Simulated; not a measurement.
# Si31C32Te at 2 levels of theory: results, times and hardware

The system is a supercell of composition Si31C32Te with a charge of −1 per cell. A run at the HSE06 level (64 atoms, 1×1×1 shifted k mesh) took 16 s, on one NVIDIA GB200 GPU and 8 threads of an Arm Neoverse V2. Every run below took under a minute.

Cell: 64 atoms, edges of 8.714 Å, angles of 90°, 10.34 Å³ per atom. Single point with forces, populations and analysis of states, computed with an electronic-structure code. Settings: plane waves to 420 eV with PAW; a 1×1×1 shifted k mesh; spin-polarised; symmetry off; total moment held. HSE06 took 16 s on one NVIDIA GB200 GPU and 8 threads of an Arm Neoverse V2. Result: largest force 0.339 eV/Å.

At one k point in this cell, the results of HSE06 may be off.

Starting cell: 64 atoms, edges of 8.714 Å, angles of 90°, 10.34 Å³ per atom. Its atoms' positions may differ from those above. Relaxation of the atoms, computed with an electronic-structure code. Further output: populations. Settings: plane waves to 420 eV with PAW; a 1×1×1 shifted k mesh; spin-polarised; symmetry off. PBEsol took 37 s on 7 threads of an Arm Neoverse V2. Result: gap 0.10 eV, net moment 2.98 μB.

The HSE06 run was launched with `dft run in.yaml --threads 8 --pin off --max-ram 118750MiB --runs-dir r --events-out ev --progress --plain --backend cuda --devices 0, --max-vram 170GiB`.

Times are wall-clock times, each measured once on a shared host, where other jobs can slow it. Other jobs may have used the GPU too. The times of the program are those of a development build of December 2026. With spin, its times can include a search for a lower state. Gaps lie between the cell's highest filled and lowest empty level on the k mesh. The 1×1×1 mesh is coarse, and a denser one would cost more. Some runs may not have reached the lowest state. Results belong to these settings; their convergence is not shown here.
